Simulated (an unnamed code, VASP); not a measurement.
# How long does r²SCAN take for KNbF3?

The system is a crystal of composition KNbF3. A run at the r²SCAN level (5 atoms, 8×8×8 k mesh) took 4.1 min in VASP, with 1 MPI rank on an Intel Xeon Platinum 8375C (Ice Lake).

Cell: 5 atoms, space group Pm-3m, edges of 4.214 Å, angles of 90°, 14.96 Å³ per atom. Single points, computed with VASP 6.6.1.
- PBE+SOC (plane waves to 600 eV with PAW (F, K_sv, Nb_sv); 6×6×6 mesh; noncollinear spin; also populations): 24 min with 1 MPI rank on an AMD EPYC (Zen 5); pressure 12.5 GPa
- r²SCAN (plane waves to 520 eV with PAW (F, K_sv, Nb_sv); 8×8×8 mesh; no spin polarisation; also fields on a grid): 4.1 min with 1 MPI rank on an Intel Xeon Platinum 8375C (Ice Lake); no gap, pressure 5.0 GPa

No ratio is drawn from the two times, since the runs differ in hardware and settings. The time of r²SCAN includes a first step with PBE, which took 79 s.

Starting cell: 5 atoms, space group Pm-3m, edges of 4.076 Å, angles of 90°, 13.54 Å³ per atom. Relaxation of cell and atoms, computed with the unnamed code. Further output: DOS, Bader charges, populations and fields on a grid. Settings: plane waves to 500 eV with PAW; an 8×8×8 k mesh; no spin polarisation; started from an earlier run; r²SCAN. Result: relaxed volume 15.88 Å³/atom, no gap.

Each step of the r²SCAN (VASP) run was launched with `mpirun -np 1 vasp_std > vasp.out`.

Times are wall-clock times, each measured once on a host shared with other jobs, which makes it rough. The unnamed code was a development build of December 2026. Results belong to these settings; their convergence is not shown here.
